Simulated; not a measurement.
NiH3: results and run times by method

The system is a crystal of composition NiH3. A run at the r²SCAN level (8 atoms, 12×12×8 k mesh) took 30 s, on 1 thread of an Arm Neoverse V1. Every run below took under five minutes.

Cell: 8 atoms, space group P-31m, edges of 4.282, 4.282 and 3.928 Å, angles of 90°, 90° and 120°, 7.79 Å³ per atom. Single points with forces and stress, run with an electronic-structure code. Settings: a 12×12×8 k mesh; no spin polarisation. Each one ran with 1 thread of an Arm Neoverse V1.

Method  Basis        Gap (eV)  Pressure (GPa)  Largest force (eV/Å)  Wall time  Notes
PBE     PAW, 420 eV  none      0.0             0.000                 2.1 min    also bands on a path, DOS, Bader charges, populations and fields on a grid
r²SCAN  PAW, 500 eV  none      −3.1            0.139                 30 s

No cost ratio is given, since the runs differ in settings.

The r²SCAN run was launched with:
    dft run input.yaml --threads 1 --pin off --max-ram 2560MiB --backend cpu --events-out ev --progress --plain --runs-dir out

Times are wall-clock times, each measured once on a host shared with other jobs, which makes it rough. The program was a development build of December 2026, and later builds may differ in speed. Results belong to these settings; their convergence is not shown here.
